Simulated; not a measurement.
# CH3AlInN: results and run times by method

CH3AlInN has 7 atoms, and is taken here as neutral and with spin multiplicity 1. A run at the CCSD(T)/def2-SVP level (87 basis functions) needed 25 s, on 1 thread of an Intel Xeon at 2.5 GHz (Skylake/Cascade Lake). Every run below took under a minute.

Neighbour distances include: In–N 2.20 Å, Al–N 2.01 Å, Al–C 1.95 Å, C–N 1.28 Å. Single points, computed with an electronic-structure code. Settings: core potential. Each one ran with 1 thread of an Intel Xeon at 2.5 GHz (Skylake/Cascade Lake).

| Method | Basis | Energy (hartree) | Correlation energy (hartree) | Wall time | Notes |
| --- | --- | --- | --- | --- | --- |
| MP2 | def2-TZVPP (196 functions) | −525.93471 | −0.70764 | 30 s | 11 frozen orbitals |
| CCSD(T) | def2-SVP (87 functions) | −525.51013 | −0.47984 | 25 s | 11 frozen orbitals |

No cost ratio is given, since the runs differ in settings.

Another geometry was used too. Neighbour distances include: In–N 2.24 Å, Al–N 1.91 Å, Al–C 1.98 Å, C–N 1.31 Å. Single point, run with an electronic-structure code. Settings: def2-SVP (87 functions); no search from other starts; core potential. r²SCAN-D4 took 9.4 s on 1 thread of an Intel Xeon at 2.5 GHz (Skylake/Cascade Lake). Result: energy −527.04402 hartree, HOMO–LUMO gap 2.73 eV.

A busy host probably lengthened the run of r²SCAN-D4.

The CCSD(T)/def2-SVP run was launched with `dft run input.yaml --threads 1 --pin off --max-ram 2610MiB --events-out events.jsonl --progress --plain --runs-dir runs`.

Each time is the wall time of a single run on a host shared with other jobs, which makes it rough. The times of the program are those of a development build of December 2026. Unless noted, its times include a search for a lower state from other starts. Results belong to these settings; their convergence is not shown here.
